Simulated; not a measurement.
# Timings for C2CuF3O: PBE, CCSD(T) and more

C2CuF3O has 7 atoms, and is taken here with a charge of +1 and with spin multiplicity 2. A run at the CCSD(T)/def2-SVP level (115 basis functions) took 48 s, on 4 threads of an AMD EPYC 7B13 (Zen 3), building on an earlier run. Every run below took under a minute.

Neighbour distances: Cu–C 1.84 to 1.97 Å, C–F 1.36 Å, C–O 1.13 Å. Single points, run with an electronic-structure code. Settings: unrestricted; no search from other starts. Hardware for each run: 4 threads of an AMD EPYC 7B13 (Zen 3).
- PBE-D4 (def2-TZVP, 231 functions; started from an earlier run): 3.3 s; energy −2090.68515 hartree
- PBE0-D4 (def2-TZVP, 231 functions): 6.5 s; energy −2090.65478 hartree
- CCSD(T) (def2-SVP, 115 functions; 15 frozen orbitals; started from an earlier run): 48 s; energy −2088.23486 hartree, correlation energy −1.30799 hartree

No ratio to PBE-D4/def2-TZVP is drawn for PBE0-D4/def2-TZVP or CCSD(T)/def2-SVP, since the runs differ in settings.

The CCSD(T)/def2-SVP run was launched with `dft run in.yaml --threads 4 --pin off --events-out ev --progress --plain --max-ram 4787MiB`.

Times are wall-clock times, each measured once on a host shared with other jobs, which makes it rough. The program was a development build of December 2026, and later builds may differ in speed. The results hold for the settings shown, and need not be converged.
